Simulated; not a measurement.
# The cost of calculations on CdO

The system is a periodic cell of composition CdO. A run at the HSE06 level (192 atoms, 1×1×1 k mesh) took 14 min, on one NVIDIA GB300 GPU and 8 threads of an Arm Neoverse V2.

Cell: 192 atoms, space group P6_3mc, edges of 14.472, 18.832 and 11.341 Å, angles of 90°, 16.10 Å³ per atom. Single points with forces, populations and analysis of states, run with an electronic-structure code. Settings: a 1×1×1 k mesh; no spin polarisation. Each run used one NVIDIA GB300 GPU and 8 threads of an Arm Neoverse V2.
- r²SCAN (plane waves to 500 eV with PAW): 30 s; gap 0.16 eV, largest force 0.012 eV/Å
- HSE06 (plane waves to 420 eV with PAW): 14 min; gap 1.11 eV, largest force 0.010 eV/Å

No ratio is drawn from the two times, since the runs differ in settings.

The HSE06 run was launched with `dft run in.yaml --threads 8 --pin off --max-ram 118750MiB --runs-dir r --events-out ev --progress --plain --backend cuda --devices 0,`.

Times are wall-clock times, each measured once on a host shared with other jobs, which makes it rough. Other jobs may have used the GPU too. The program was a development build of December 2026, and later builds may differ in speed. Gaps are read on the k mesh, which can miss the band edges. Results belong to these settings; their convergence is not shown here.
